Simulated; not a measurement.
CuSbH3: results and run times by method

CuSbH3 has 5 atoms, and is taken here with a charge of +1 and with spin multiplicity 1. A run at the CCSD(T)/def2-TZVPPD level (174 basis functions) finished in 11 s, on 4 threads of an Intel Xeon Platinum 8488C (Sapphire Rapids). Every run below took under a minute.

Neighbour distances: Cu–Sb 2.48 Å, Sb–H 1.68 Å. Single points, computed with an electronic-structure code. Settings: core potential. Hardware for each run: 4 threads of an Intel Xeon Platinum 8488C (Sapphire Rapids).

Method     Basis                        Energy (hartree)  Correlation energy (hartree)  HOMO–LUMO gap (eV)  Wall time  Notes
PBE-D4     def2-TZVPPD (174 functions)  −1882.05672       –                             –                   0.90 s
revPBE-D4  def2-TZVPPD (174 functions)  −1882.26709       –                             –                   0.90 s
B97M-V     def2-TZVPPD (174 functions)  −1881.96925       –                             –                   2.7 s
r²SCAN-D4  def2-TZVPPD (174 functions)  −1882.38455       –                             –                   1.4 s
HSE06-D4   def2-TZVPPD (174 functions)  −1882.06855       –                             –                   1.4 s
PBE0-D4    def2-TZVPPD (174 functions)  −1882.07359       –                             5.73                1.4 s
ωB97M-V    def2-TZVPPD (174 functions)  −1882.17215       –                             –                   3.3 s
B2PLYP     def2-TZVPPD (174 functions)  −1881.82017       –                             –                   3.3 s      13 frozen orbitals
MP2        def2-QZVPPD (287 functions)  −1880.86848       −1.11257                      –                   6.5 s      13 frozen orbitals
CCSD(T)    def2-TZVPPD (174 functions)  −1880.53195       −0.81818                      –                   11 s       13 frozen orbitals

At the same numerical settings on the same kind of machine, ωB97M-V/def2-TZVPPD took about 1.2 times as long as B97M-V/def2-TZVPPD, B2PLYP/def2-TZVPPD about 1.2 times and CCSD(T)/def2-TZVPPD about 3.9 times. No ratio to B97M-V/def2-TZVPPD is drawn for MP2/def2-QZVPPD, since the runs differ in settings.

The CCSD(T)/def2-TZVPPD run was launched with:
    dft run in.yaml --threads 4 --pin off --events-out ev --progress --plain --max-ram 9574MiB

Each time is the wall time of a single run on a shared host, where other jobs can slow it. The times of the program are those of a development build of December 2026. Unless noted, its times include a search for a lower state from other starts. The results hold for the settings shown, and need not be converged.
